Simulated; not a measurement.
# What r²SCAN and PBE0 cost for GaSiNF

GaSiNF (SMILES F[Si-]=[N][Ga]) has 4 atoms, and is taken here with a charge of −1 and with spin multiplicity 3, which need not be its ground state. A run at the PBE0/def2-TZVPD level (174 basis functions) needed 20 s, on 1 thread of an Arm Neoverse V2.

Neighbour distances: Ga–N 1.79 Å, Si–F 1.72 Å, Si–N 1.65 Å. Single point, computed with an electronic-structure code. Settings: def2-TZVPD (174 functions); unrestricted. PBE0 took 20 s on 1 thread of an Arm Neoverse V2. Result: energy −2368.51985 hartree.

Another geometry was used too. Neighbour distances: Ga–N 1.76 Å, Si–F 1.84 Å, Si–N 1.65 Å. Single point, run with an electronic-structure code. Settings: def2-SVPD (105 functions); unrestricted; no search from other starts. r²SCAN-D4 took 6.3 s on 1 thread of an Arm Neoverse V2. Result: energy −2368.42427 hartree.

The PBE0/def2-TZVPD run was launched with `dft run input.yaml --threads 1 --pin off --max-ram 2610MiB --events-out events.jsonl --progress --plain --runs-dir runs`.

Each time is the wall time of a single run on a shared host, where other jobs can slow it. The times of the program are those of a development build of December 2026. Unless noted, its times include a search for a lower state from other starts. The results hold for the settings shown, and need not be converged.
